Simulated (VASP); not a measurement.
# Timings for Ba2Zn2P2F2: PBE and r²SCAN

The system is a disordered cell of composition Ba2Zn2P2F2. A run at the r²SCAN level (8 atoms, 3×4×3 shifted k mesh) finished in 13 min in VASP, with 1 MPI rank on an AMD EPYC 7R43 (Zen 3).

Cell: 8 atoms, edges of 6.017, 5.645 and 5.883 Å, angles of 102.8°, 78.8° and 112.3°, 22.38 Å³ per atom. Single point with forces, stress and fields on a grid, run with VASP 6.6.1. Settings: plane waves to 520 eV with PAW (Ba_sv, F, P, Zn); a 3×4×3 shifted k mesh; no spin polarisation. r²SCAN took 13 min with 1 MPI rank on an AMD EPYC 7R43 (Zen 3). Result: no gap, pressure 3.1 GPa, largest force 1.410 eV/Å.

The forces show that the atoms are well away from equilibrium. The time of r²SCAN includes a first step with PBE, which took 2.3 min. A busy host probably lengthened the run of r²SCAN.

Another structure of this composition: 8 atoms, edges of 5.230, 6.189 and 5.699 Å, angles of 84.1°, 81.1° and 83.7°, 22.55 Å³ per atom. Single point with forces, stress and fields on a grid, run with VASP 6.6.1. Settings: plane waves to 520 eV with PAW (Ba_sv, F, P, Zn); a 3×3×3 k mesh; no spin polarisation. PBE took 1.8 min with 1 MPI rank on an Intel Xeon Platinum 8488C (Sapphire Rapids). Result: no gap, pressure 7.2 GPa, largest force 2.308 eV/Å.

The forces show that the atoms are well away from equilibrium.

Each step of the r²SCAN run was launched with `mpirun -np 1 vasp_std > vasp.out`.

Each time is the wall time of a single run on a host shared with other jobs, which makes it rough. Results belong to these settings; their convergence is not shown here.
